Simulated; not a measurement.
# Timings for CH3ClGa: PBE, CCSD(T) and more

CH3ClGa (SMILES Cl[CH+][GaH2]) has 6 atoms, and is taken here with a charge of +1 and with spin multiplicity 1. A run at the CCSD(T)/def2-TZVPP level (163 basis functions) needed 36 s, on 2 threads of an Arm Neoverse V1. Every run below took under a minute.

Neighbour distances: Ga–C 2.06 Å, C–Cl 1.62 Å, Ga–H 1.54 Å, C–H 1.10 Å. Single points, run with an electronic-structure code. Settings: def2-TZVPP (163 functions). Hardware for each run: 2 threads of an Arm Neoverse V1.

| Method | Energy (hartree) | Correlation energy (hartree) | HOMO–LUMO gap (eV) | Wall time | Notes |
| --- | --- | --- | --- | --- | --- |
| PBE-D4 | −2424.08814 | – | – | 1.9 s |  |
| r²SCAN-D4 | −2424.55053 | – | – | 4.2 s |  |
| B3LYP-D4 | −2424.69254 | – | – | 2.9 s |  |
| PBE0-D4 | −2424.16387 | – | 4.39 | 2.7 s |  |
| ωB97M-V | −2424.46630 | – | – | 8.5 s |  |
| CCSD(T) | −2422.65317 | −0.60798 | – | 36 s | 15 frozen orbitals |

With matching settings and hardware, r²SCAN-D4 took about 2.2 times as long as PBE-D4, ωB97M-V about 4.6 times and CCSD(T) about 19 times.

The CCSD(T) run was launched with `dft run in.yaml --threads 2 --pin off --events-out ev --progress --plain --max-ram 4352MiB`.

Times are wall-clock times, each measured once on a shared host, where other jobs can slow it. The program was a development build of December 2026, and later builds may differ in speed. Unless noted, its times include a search for a lower state from other starts. The results hold for the settings shown, and need not be converged.
